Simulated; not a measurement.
# The cost of calculations on CH3FO2SW

CH3FO2SW has 9 atoms, and is taken here with a charge of −1 and with spin multiplicity 2. A run at the PBE0/def2-SVPD level (175 basis functions) took 7.5 s, on 2 threads of an Intel Xeon 6975P-C (Granite Rapids). Every run below took under ten seconds.

Neighbour distances include: W–S 2.14 Å, W–F 1.87 Å, W–O 1.70 to 1.84 Å, C–O 1.40 Å. Single point, computed with an electronic-structure code. Settings: def2-SVPD (175 functions); unrestricted; no search from other starts; core potential. PBE0 took 7.5 s on 2 threads of an Intel Xeon 6975P-C (Granite Rapids). Result: energy −754.92598 hartree.

Another geometry was used too. Neighbour distances include: W–S 2.13 Å, W–F 1.86 Å, W–O 1.70 to 1.84 Å, C–O 1.41 Å. Single point with forces, computed with an electronic-structure code. Settings: def2-mTZVP (153 functions); unrestricted; core potential. PBEsol took 9.0 s on 4 threads of an Arm Neoverse V1. Result: energy −753.69314 hartree.

The PBE0/def2-SVPD run was launched with `dft run input.yaml --threads 2 --pin off --max-ram 5220MiB --events-out events.jsonl --progress --plain --runs-dir runs`.

Times are wall-clock times, each measured once on a host shared with other jobs, which makes it rough. The program was a development build of December 2026, and later builds may differ in speed. Unless noted, its times include a search for a lower state from other starts. Results belong to these settings; their convergence is not shown here.
